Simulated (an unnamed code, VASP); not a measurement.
# The cost of calculations on Na3OBr

The system is a crystal of composition Na3OBr. A relaxation of cell and atoms at the r²SCAN+rVV10 level (10 atoms, 6×6×4 k mesh) took 3.6 min in the unnamed code, on 4 threads of an Intel Xeon at 2.5 GHz (Skylake/Cascade Lake).

Starting cell: 10 atoms, space group Cmcm, edges of 6.501, 6.501 and 8.614 Å, angles of 90°, 90° and 147.6°, 19.53 Å³ per atom. Relaxation of cell and atoms, run with the unnamed code. Settings: plane waves to 500 eV with PAW; a 6×6×4 k mesh; no spin polarisation. r²SCAN+rVV10 took 3.6 min on 4 threads of an Intel Xeon at 2.5 GHz (Skylake/Cascade Lake). Result: relaxed volume 19.15 Å³/atom, gap 2.07 eV.

The cell is the same as at the start above. Single point with forces and stress, run with VASP 6.6.1. Settings: plane waves to 600 eV with PAW (Br, Na_pv, O); a 6×6×2 k mesh; no spin polarisation; PBEsol. Result: gap 1.49 eV, pressure 0.1 GPa, largest force 0.015 eV/Å.

The r²SCAN+rVV10 run was launched with `dft run input.yaml --threads 4 --pin off --max-ram 4608MiB --backend cpu --events-out ev --progress --plain --runs-dir out`.

Times are wall-clock times, each measured once on a shared host, where other jobs can slow it. The unnamed code was a development build of December 2026, and later builds may differ in speed. Gaps are read on the k mesh, which can miss the band edges. Results belong to these settings; their convergence is not shown here.
